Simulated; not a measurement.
# C8H18InN: results and run times by method

C8H18InN has 28 atoms, and is taken here with a charge of +1 and with spin multiplicity 2. A run at the B2PLYP/def2-TZVP level (437 basis functions) finished in 72 s, on 4 threads of an Arm Neoverse V2, building on an earlier run. Every run below took under five minutes.

Neighbour distances include: In–N 2.49 Å, In–C 2.22 Å, C–N 1.17 Å, C–C 1.45 to 1.53 Å. Single points, computed with an electronic-structure code. Settings: def2-TZVP (437 functions); unrestricted; no search from other starts; core potential. Hardware for each run: 4 threads of an Arm Neoverse V2.

| Method | Energy (hartree) | Wall time | Notes |
| --- | --- | --- | --- |
| PBE-D4 | −559.92069 | 20 s | started from an earlier run |
| PBE0-D4 | −559.96032 | 2.7 min |  |
| B2PLYP | −559.82900 | 72 s | 13 frozen orbitals; started from an earlier run |

No ratio to PBE-D4 is drawn for PBE0-D4 or B2PLYP, because of different settings or a start from an earlier run.

The B2PLYP run was launched with `dft run in.yaml --threads 4 --pin off --events-out ev --progress --plain --max-ram 6963MiB`.

Times are wall-clock times, each measured once on a host shared with other jobs, which makes it rough. The program was a development build of December 2026, and later builds may differ in speed. Results belong to these settings; their convergence is not shown here.
